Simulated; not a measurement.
# The cost of calculations on CH4FGe

CH4FGe has 7 atoms, and is taken here with a charge of +1 and with spin multiplicity 1. A run at the CCSD(T)/def2-TZVPP level (166 basis functions) finished in 40 s, on 2 threads of an Intel Xeon Platinum 8488C (Sapphire Rapids).

Neighbour distances: Ge–C 1.82 Å, Ge–H 1.54 Å, F–H 0.93 Å, C–H 1.09 Å. No bond of normal length joins HF and CH3Ge, which come within 2.50 Å. Single points, run with an electronic-structure code. Settings: def2-TZVPP (166 functions). Each run used 2 threads of an Intel Xeon Platinum 8488C (Sapphire Rapids).

| Method | Energy (hartree) | Correlation energy (hartree) | HOMO–LUMO gap (eV) | Wall time | Notes |
| --- | --- | --- | --- | --- | --- |
| PBE-D4 | −2216.56929 | – | – | 1.1 s |  |
| r²SCAN-D4 | −2216.95030 | – | – | 1.9 s |  |
| B3LYP-D4 | −2217.08937 | – | – | 1.7 s |  |
| PBE0-D4 | −2216.62011 | – | 4.20 | 1.6 s |  |
| ωB97M-V | −2216.85769 | – | – | 4.7 s |  |
| CCSD(T) | −2215.39810 | −0.70376 | – | 40 s | 11 frozen orbitals |

On like hardware and at like settings, r²SCAN-D4 took about 1.7 times as long as PBE-D4, ωB97M-V about 4.1 times and CCSD(T) about 35 times.

The CCSD(T) run was launched with `dft run in.yaml --threads 2 --pin off --events-out ev --progress --plain --max-ram 4352MiB`.

Times are wall-clock times, each measured once on a shared host, where other jobs can slow it. The times of the program are those of a development build of December 2026. Unless noted, its times include a search for a lower state from other starts. Results belong to these settings; their convergence is not shown here.
